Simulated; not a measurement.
# Timings for CH4BeSi: HF and r²SCAN

CH4BeSi has 7 atoms, and is taken here as neutral and with spin multiplicity 1. A run at the r²SCAN-D4/def2-SVP level (61 basis functions) took 3.3 s, on 1 thread of an Intel Xeon at 2.5 GHz (Skylake/Cascade Lake).

Neighbour distances: Si–C 1.73 Å, Be–C 1.52 Å, Si–H 1.48 Å. No bond of normal length joins CH2BeSi, H and H, which come within 0.79 Å. Single points, computed with an electronic-structure code. Each one ran with 1 thread of an Intel Xeon at 2.5 GHz (Skylake/Cascade Lake).
- r²SCAN-D4 (def2-SVP, 61 functions; no search from other starts): 3.3 s; energy −344.31512 hartree
- HF (STO-3G, 23 functions): 0.61 s; energy −339.43205 hartree

No cost ratio is given, since the runs differ in settings.

The r²SCAN-D4/def2-SVP run was launched with `dft run input.yaml --threads 1 --pin off --max-ram 2610MiB --events-out events.jsonl --progress --plain --runs-dir runs`.

Times are wall-clock times, each measured once on a host shared with other jobs, which makes it rough. The program was a development build of December 2026, and later builds may differ in speed. Unless noted, its times include a search for a lower state from other starts. Results belong to these settings; their convergence is not shown here.
